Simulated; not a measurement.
# What HF and r²SCAN cost for C2BeS2

C2BeS2 (SMILES S=C=[C]1[Be][S]1) has 5 atoms, and is taken here as neutral and with spin multiplicity 1. A run at the r²SCAN-D4/def2-SVP level (73 basis functions) needed 1.9 s, on 2 threads of an Arm Neoverse N1. Every run below took under ten seconds.

Neighbour distances: C–S 1.57 to 1.90 Å, Be–S 1.90 Å, C–C 1.28 Å, Be–C 1.64 Å. Single points, run with an electronic-structure code. Each one ran with 2 threads of an Arm Neoverse N1.

| Method | Basis | Energy (hartree) | Wall time | Notes |
| --- | --- | --- | --- | --- |
| r²SCAN-D4 | def2-SVP (73 functions) | −886.83147 | 1.9 s | no search from other starts |
| HF | STO-3G (33 functions) | −875.47888 | 0.22 s |  |

No cost ratio is given, since the runs differ in settings.

The r²SCAN-D4/def2-SVP run was launched with `dft run input.yaml --threads 2 --pin off --max-ram 4350MiB --events-out events.jsonl --progress --plain --runs-dir runs`.

Each time is the wall time of a single run on a shared host, where other jobs can slow it. The times of the program are those of a development build of December 2026. Unless noted, its times include a search for a lower state from other starts. Results belong to these settings; their convergence is not shown here.
